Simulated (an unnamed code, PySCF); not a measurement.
# The cost of calculations on C3H11NSSi

C3H11NSSi (SMILES CCN(C)[SiH2]S) has 17 atoms, and is taken here as neutral and with spin multiplicity 1.

Neighbour distances include: Si–S 2.15 Å, Si–N 1.71 Å, C–N 1.45 Å, C–C 1.53 Å. Single points, run with the unnamed code. Hardware for each run: 4 threads of an Arm Neoverse V1.
- r²SCAN-D4 (def2-SVP, 147 functions; no search from other starts): 2.5 s; energy −862.90758 hartree
- HF (STO-3G, 49 functions): 0.20 s; energy −851.18276 hartree

No ratio is drawn from the two times, since the runs differ in settings.

Another geometry was used too. Neighbour distances include: Si–S 2.15 Å, Si–N 1.71 Å, C–N 1.44 to 1.45 Å, C–C 1.53 Å. NMR calculation with field gradients, computed with PySCF 2.14.0 (with in-house routines). Settings: pcSseg-1 (171 functions); density fitting; PBE0. Result: mean C shielding 154.5 ppm, mean H shielding 29.17 ppm, HOMO–LUMO gap 7.14 eV.

The r²SCAN-D4/def2-SVP run was launched with `dft run input.yaml --threads 4 --pin off --max-ram 7830MiB --events-out events.jsonl --progress --plain --runs-dir runs`.

Times are wall-clock times, each measured once on a shared host, where other jobs can slow it. The times of the unnamed code are those of a development build of December 2026. Unless noted, its times include a search for a lower state from other starts. Results belong to these settings; their convergence is not shown here.
